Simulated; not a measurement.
# How long does CCSD(T) take for CH2BI?

CH2BI has 5 atoms, and is taken here as neutral and with spin multiplicity 1. A run at the CCSD(T)/def2-TZVPP level (140 basis functions) finished in 21 s, on 2 threads of an Arm Neoverse V1. Every run below took under a minute.

Neighbour distances include: C–I 2.17 Å, B–I 2.49 Å, B–C 1.36 Å, C–H 1.07 Å. Single points, computed with an electronic-structure code. Settings: def2-TZVPP (140 functions); core potential. Each run used 2 threads of an Arm Neoverse V1.
- PBE-D4: 1.3 s; energy −361.70979 hartree
- r²SCAN-D4: 2.6 s; energy −361.88632 hartree
- B3LYP-D4: 1.6 s; energy −361.92125 hartree
- PBE0-D4: 1.4 s; energy −361.74207 hartree, HOMO–LUMO gap 4.73 eV
- ωB97M-V: 6.0 s; energy −361.76384 hartree
- CCSD(T) (6 frozen orbitals): 21 s; energy −361.08534 hartree, correlation energy −0.76644 hartree

At the same numerical settings on the same kind of machine, r²SCAN-D4 took about 2.0 times as long as PBE-D4, ωB97M-V about 4.6 times and CCSD(T) about 16 times.

The CCSD(T) run was launched with `dft run in.yaml --threads 2 --pin off --events-out ev --progress --plain --max-ram 4352MiB`.

Times are wall-clock times, each measured once on a host shared with other jobs, which makes it rough. The times of the program are those of a development build of December 2026. Unless noted, its times include a search for a lower state from other starts. Results belong to these settings; their convergence is not shown here.
